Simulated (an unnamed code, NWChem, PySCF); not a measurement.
C4H5NO2: results and run times by method

C4H5NO2 (SMILES O=C1CCC(=O)N1) has 12 atoms, and is taken here as neutral and with spin multiplicity 1. A run at the CCSD(T)/6-31G* level (115 basis functions) finished in 34 s in the unnamed code, on 1 thread of an Arm Neoverse V2.

Neighbour distances include: C–O 1.20 Å, C–N 1.38 Å, C–C 1.52 Å, N–H 1.01 Å. Single points, run with the unnamed code. Each run used 1 thread of an Arm Neoverse V2.

Method   Basis                   Energy (hartree)  Correlation energy (hartree)  HOMO–LUMO gap (eV)  Wall time  Notes
HF       3-21G (73 functions)    −356.59340        –                             15.54               1.6 s
B3LYP    6-31G* (115 functions)  −360.66573        –                             6.58                14 s
MP2      6-31G* (115 functions)  −359.61281        −1.01060                      –                   2.0 s      7 frozen orbitals
CCSD     6-31G* (115 functions)  −359.64439        −1.04218                      –                   15 s       7 frozen orbitals
CCSD(T)  6-31G* (115 functions)  −359.68109        −1.07888                      –                   34 s       7 frozen orbitals

At the same numerical settings on the same kind of machine, CCSD(T)/6-31G* took about 16 times as long as MP2/6-31G*. MP2/6-31G* gives 94 % of the correlation energy of CCSD(T)/6-31G*.

The geometry is the same as above. Single points with forces, computed with NWChem 7.3.0.

Method  Basis                   Energy (hartree)  Correlation energy (hartree)  HOMO–LUMO gap (eV)  Dipole (D)  Hardware                                       Notes
PBE     6-31G* (108 functions)  −360.24942        –                             –                   –           1 thread, AMD EPYC 9R45 (Zen 5)
HF      6-31G* (108 functions)  −358.60060        –                             –                   2.44        1 thread, AMD EPYC 9R45 (Zen 5)
B3LYP   6-31G* (115 functions)  −360.66573        –                             6.58                1.87        1 thread, Intel Xeon 6975P-C (Granite Rapids)  Cartesian functions
MP2     6-31G* (108 functions)  −359.59897        −0.99837                      –                   –           1 thread, AMD EPYC 9R45 (Zen 5)                7 frozen orbitals

No ratio to PBE is drawn for B3LYP or MP2, since the runs differ in hardware or settings.

Another geometry was used too. Neighbour distances include: C–O 1.20 Å, C–N 1.38 Å, C–C 1.52 Å, N–H 1.01 Å. No bond of normal length joins C4H4NO2 and H, which come within 2.40 Å. The geometry need not be a minimum. Single points, run with PySCF 2.14.0. Settings: 6-31G* (108 functions). Each one ran with 1 thread of an Intel Xeon at 2.7 GHz.

Method  Energy (hartree)  HOMO–LUMO gap (eV)  Dipole (D)  Notes
B3LYP   −360.48577        3.28                1.65
B2PLYP  −360.12783        –                   –           7 frozen orbitals

At the same numerical settings on the same kind of machine, B2PLYP took about as long as B3LYP.

The CCSD(T)/6-31G* run was launched with:
    dft run molecule.yaml --threads 1 --pin off --max-ram 3480MiB --events-out events.jsonl --progress --plain --runs-dir runs

Each time is the wall time of a single run on a shared host, where other jobs can slow it. The unnamed code was a development build of December 2026, and later builds may differ in speed. Unless noted, its times include a search for a lower state from other starts. The results hold for the settings shown, and need not be converged.
